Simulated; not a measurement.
How long does r²SCAN take for C4H8SSe?

C4H8SSe (SMILES C#CCSC.[SeH2]) has 14 atoms, and is taken here as neutral and with spin multiplicity 1. A run at the r²SCAN-D4/def2-SVP level (146 basis functions) took 2.0 s, on 4 threads of an Arm Neoverse V1.

Neighbour distances: C–S 1.81 to 1.84 Å, C–C 1.20 to 1.44 Å, Se–H 1.43 to 1.44 Å, C–H 1.05 to 1.09 Å. No bond of normal length joins C4H6S and H2Se, which come within 2.49 Å. Single points, computed with an electronic-structure code. Hardware for each run: 4 threads of an Arm Neoverse V1.

Method     Basis                     Energy (hartree)  Wall time  Notes
r²SCAN-D4  def2-SVP (146 functions)  −2956.22860       2.0 s      no search from other starts
HF         STO-3G (55 functions)     −2920.89052       0.39 s

No cost ratio is given, since the runs differ in settings.

The r²SCAN-D4/def2-SVP run was launched with:
    dft run input.yaml --threads 4 --pin off --max-ram 7830MiB --events-out events.jsonl --progress --plain --runs-dir runs

Times are wall-clock times, each measured once on a shared host, where other jobs can slow it. The program was a development build of December 2026, and later builds may differ in speed. Unless noted, its times include a search for a lower state from other starts. The results hold for the settings shown, and need not be converged.
